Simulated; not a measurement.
# Timings for C4H7FGeO: r²SCAN, CCSD(T) and more

C4H7FGeO (SMILES C=[C]1CC[O][GeH]1[F]) has 14 atoms, and is taken here as neutral and with spin multiplicity 1. A run at the CCSD(T)/def2-SVP level (151 basis functions) needed 47 s, on 4 threads of an Arm Neoverse V1. Every run below took under a minute.

Neighbour distances include: Ge–F 1.74 Å, Ge–O 1.79 Å, Ge–C 1.94 Å, C–O 1.42 Å. Single points, run with an electronic-structure code. Hardware for each run: 4 threads of an Arm Neoverse V1.

| Method | Basis | Energy (hartree) | Correlation energy (hartree) | Wall time | Notes |
| --- | --- | --- | --- | --- | --- |
| MP2 | def2-TZVPP (332 functions) | −2406.77392 | −1.39015 | 12 s | 15 frozen orbitals |
| CCSD(T) | def2-SVP (151 functions) | −2405.93495 | −1.21089 | 47 s | 15 frozen orbitals |

No ratio is drawn from the two times, since the runs differ in settings.

Another geometry was used too. Neighbour distances include: Ge–F 1.76 Å, Ge–O 1.77 Å, Ge–C 1.98 Å, C–O 1.42 Å. Single point, run with an electronic-structure code. Settings: def2-SVP (151 functions); no search from other starts. r²SCAN-D4 took 2.2 s on 4 threads of an Arm Neoverse V1. Result: energy −2408.04011 hartree.

The CCSD(T)/def2-SVP run was launched with `dft run input.yaml --threads 4 --pin off --max-ram 7830MiB --events-out events.jsonl --progress --plain --runs-dir runs`.

Times are wall-clock times, each measured once on a shared host, where other jobs can slow it. The program was a development build of December 2026, and later builds may differ in speed. Unless noted, its times include a search for a lower state from other starts. Results belong to these settings; their convergence is not shown here.
